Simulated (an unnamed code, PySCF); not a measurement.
# C5H5ClF2O at 5 levels of theory: results, times and hardware

C5H5ClF2O (SMILES FC1CC(Cl)=COC1F) has 14 atoms, and is taken here as neutral and with spin multiplicity 1. A run at the CCSD(T)/def2-SVP level (155 basis functions) took 50 s in the unnamed code, on 4 threads of an Arm Neoverse V2.

Neighbour distances include: C–Cl 1.72 Å, C–F 1.37 to 1.38 Å, C–O 1.37 Å, C–C 1.33 to 1.54 Å. NMR calculations with field gradients, run with PySCF 2.14.0 (with in-house routines). Settings: pcSseg-1 (185 functions); density fitting. Hardware for each run: 1 thread of an Arm Neoverse V1.

| Method | Mean C shielding (ppm) | Mean H shielding (ppm) | HOMO–LUMO gap (eV) | Notes |
| --- | --- | --- | --- | --- |
| PBE | 82.4 | 26.72 | 4.90 | continuum solvent, water; also a triplet excitation |
| PBE0 | 88.1 | 27.10 | 7.04 |  |

Another geometry was used too. Neighbour distances include: C–Cl 1.74 Å, C–F 1.38 Å, C–O 1.37 to 1.39 Å, C–C 1.34 to 1.53 Å. Single points, run with the unnamed code. Hardware for each run: 4 threads of an Arm Neoverse V2.

| Method | Basis | Energy (hartree) | Correlation energy (hartree) | Wall time | Notes |
| --- | --- | --- | --- | --- | --- |
| MP2 | def2-TZVPP (360 functions) | −927.38331 | −1.71744 | 10 s | 13 frozen orbitals |
| CCSD(T) | def2-SVP (155 functions) | −926.39125 | −1.43853 | 50 s | 13 frozen orbitals |

No ratio is drawn from the two times, since the runs differ in settings.

Another geometry was used too. Neighbour distances include: C–Cl 1.72 Å, C–F 1.38 to 1.39 Å, C–O 1.37 Å, C–C 1.33 to 1.54 Å. Single point, run with the unnamed code. Settings: def2-SVP (155 functions); no search from other starts. r²SCAN-D4 took 2.0 s on 4 threads of an Arm Neoverse V2. Result: energy −927.86732 hartree.

The CCSD(T)/def2-SVP run was launched with `dft run input.yaml --threads 4 --pin off --max-ram 7830MiB --events-out events.jsonl --progress --plain --runs-dir runs`.

Times are wall-clock times, each measured once on a host shared with other jobs, which makes it rough. The unnamed code was a development build of December 2026, and later builds may differ in speed. Unless noted, its times include a search for a lower state from other starts. Results belong to these settings; their convergence is not shown here.
